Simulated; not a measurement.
Timings for Si18CN23H: PBEsol and HSE06

The system is a supercell of composition Si18CN23H with a charge of −1 per cell. A relaxation of the atoms at the HSE06 level (43 atoms, 1×1×1 shifted k mesh) finished in 2.7 min, on 7 threads of an Arm Neoverse V2. Every run below took under five minutes.

Starting cell: 43 atoms, edges of 7.625, 7.625 and 8.731 Å, angles of 90°, 90° and 120°, 10.22 Å³ per atom. Relaxation of the atoms, computed with an electronic-structure code. Further output: populations and analysis of states. Settings: plane waves to 420 eV with PAW; a 1×1×1 shifted k mesh; spin-polarised; symmetry off. HSE06 took 2.7 min on 7 threads of an Arm Neoverse V2. Result: gap 2.15 eV, net moment 1.00 μB.

Starting cell: 43 atoms, edges of 7.625, 7.625 and 8.731 Å, angles of 90°, 90° and 120°, 10.22 Å³ per atom. Its atoms' positions may differ from those above. Relaxation of the atoms, run with an electronic-structure code. Further output: populations. Settings: plane waves to 420 eV with PAW; a 1×1×1 shifted k mesh; spin-polarised; symmetry off. PBEsol took 52 s on 7 threads of an Arm Neoverse V2. Result: gap 0.84 eV, net moment 1.00 μB.

The HSE06 run was launched with:
    dft run in.yaml --threads 7 --pin off --max-ram 26600MiB --runs-dir r --events-out ev --progress --plain

Each time is the wall time of a single run on a shared host, where other jobs can slow it. The times of the program are those of a development build of December 2026. With spin, its times can include a search for a lower state. Gaps lie between the cell's highest filled and lowest empty level on the k mesh. The 1×1×1 mesh is coarse, and a denser one would cost more. The results hold for the settings shown, and need not be converged.
